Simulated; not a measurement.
# Timings for CHAlNSe: HF and r²SCAN

CHAlNSe has 5 atoms, and is taken here with a charge of +1 and with spin multiplicity 1. A run at the r²SCAN-D4/def2-SVP level (83 basis functions) took 1.1 s, on 1 thread of an Intel Xeon 6975P-C (Granite Rapids).

Neighbour distances include: Al–Se 2.35 Å, C–Se 1.90 Å, Al–N 1.82 Å, Al–C 2.17 Å. Single points, run with an electronic-structure code. Hardware for each run: 1 thread of an Intel Xeon 6975P-C (Granite Rapids).
- r²SCAN-D4 (def2-SVP, 83 functions; no search from other starts): 1.1 s; energy −2736.59801 hartree, HOMO–LUMO gap 1.20 eV
- HF (STO-3G, 38 functions): 0.22 s; energy −2704.07918 hartree

No cost ratio is given, since the runs differ in settings.

The r²SCAN-D4/def2-SVP run was launched with `dft run input.yaml --threads 1 --pin off --max-ram 2610MiB --events-out events.jsonl --progress --plain --runs-dir runs`.

Times are wall-clock times, each measured once on a host shared with other jobs, which makes it rough. The times of the program are those of a development build of December 2026. Unless noted, its times include a search for a lower state from other starts. The results hold for the settings shown, and need not be converged.
